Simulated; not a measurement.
# C5H8N2S at 2 levels of theory: results, times and hardware

C5H8N2S (SMILES CSc1cc(C)n[nH]1) has 16 atoms, and is taken here as neutral and with spin multiplicity 1. A run at the r²SCAN-D4/def2-SVP level (156 basis functions) finished in 2.7 s, on 4 threads of an Arm Neoverse V1.

Neighbour distances include: C–S 1.75 to 1.81 Å, N–N 1.33 Å, C–N 1.32 to 1.35 Å, C–C 1.38 to 1.49 Å. Single points, run with an electronic-structure code. Each run used 4 threads of an Arm Neoverse V1.

| Method | Basis | Energy (hartree) | Wall time | Notes |
| --- | --- | --- | --- | --- |
| r²SCAN-D4 | def2-SVP (156 functions) | −702.47565 | 2.7 s | no search from other starts |
| HF | STO-3G (52 functions) | −692.32413 | 0.28 s |  |

No ratio is drawn from the two times, since the runs differ in settings.

The r²SCAN-D4/def2-SVP run was launched with `dft run input.yaml --threads 4 --pin off --max-ram 7830MiB --events-out events.jsonl --progress --plain --runs-dir runs`.

Each time is the wall time of a single run on a shared host, where other jobs can slow it. The times of the program are those of a development build of December 2026. Unless noted, its times include a search for a lower state from other starts. The results hold for the settings shown, and need not be converged.
